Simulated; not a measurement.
# How long does r²SCAN take for InGePH4?

InGePH4 (SMILES [PH2][In+][GeH2-]) has 7 atoms, and is taken here as neutral and with spin multiplicity 1. A run at the r²SCAN-D4/def2-SVP level (96 basis functions) finished in 2.0 s, on 2 threads of an Arm Neoverse V1. Every run below took under ten seconds.

Neighbour distances: In–Ge 2.71 Å, In–P 2.66 Å, Ge–H 1.64 Å, P–H 1.40 to 1.41 Å. Single points, computed with an electronic-structure code. Each one ran with 2 threads of an Arm Neoverse V1.

| Method | Basis | Energy (hartree) | Wall time | Notes |
| --- | --- | --- | --- | --- |
| r²SCAN-D4 | def2-SVP (96 functions) | −2610.54593 | 2.0 s | no search from other starts; core potential |
| HF | STO-3G (58 functions) | −8073.78197 | 0.52 s |  |

No ratio is drawn from the two times, since the runs differ in settings.

The r²SCAN-D4/def2-SVP run was launched with `dft run input.yaml --threads 2 --pin off --max-ram 4350MiB --events-out events.jsonl --progress --plain --runs-dir runs`.

Each time is the wall time of a single run on a host shared with other jobs, which makes it rough. The times of the program are those of a development build of December 2026. Unless noted, its times include a search for a lower state from other starts. Results belong to these settings; their convergence is not shown here.
